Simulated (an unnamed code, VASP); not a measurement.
NbS2Br2 at 2 levels of theory: results, times and hardware

The system is a crystal of composition NbS2Br2. A relaxation of cell and atoms at the r²SCAN+rVV10 level (10 atoms, 6×6×6 k mesh) took 2.2 min in the unnamed code, on 4 threads of an AMD EPYC (Zen 3).

Starting cell: 10 atoms, space group I4_1/amd, edges of 8.245 Å, angles of 144.4°, 144.4° and 51.3°, 18.91 Å³ per atom. Relaxation of cell and atoms, computed with the unnamed code. Settings: plane waves to 500 eV with PAW; a 6×6×6 k mesh; no spin polarisation. r²SCAN+rVV10 took 2.2 min on 4 threads of an AMD EPYC (Zen 3). Result: relaxed volume 19.72 Å³/atom, no gap.

The cell is the same as at the start above. Single point with forces, stress and fields on a grid, computed with VASP 6.6.1. Settings: plane waves to 500 eV with PAW (Br, Nb_sv, S); a 4×4×4 k mesh; no spin polarisation; PBEsol. Result: no gap, pressure 0.0 GPa.

The r²SCAN+rVV10 run was launched with:
    dft run input.yaml --threads 4 --pin off --max-ram 4608MiB --backend cpu --events-out ev --progress --plain --runs-dir out

Each time is the wall time of a single run on a host shared with other jobs, which makes it rough. The times of the unnamed code are those of a development build of December 2026. Results belong to these settings; their convergence is not shown here.
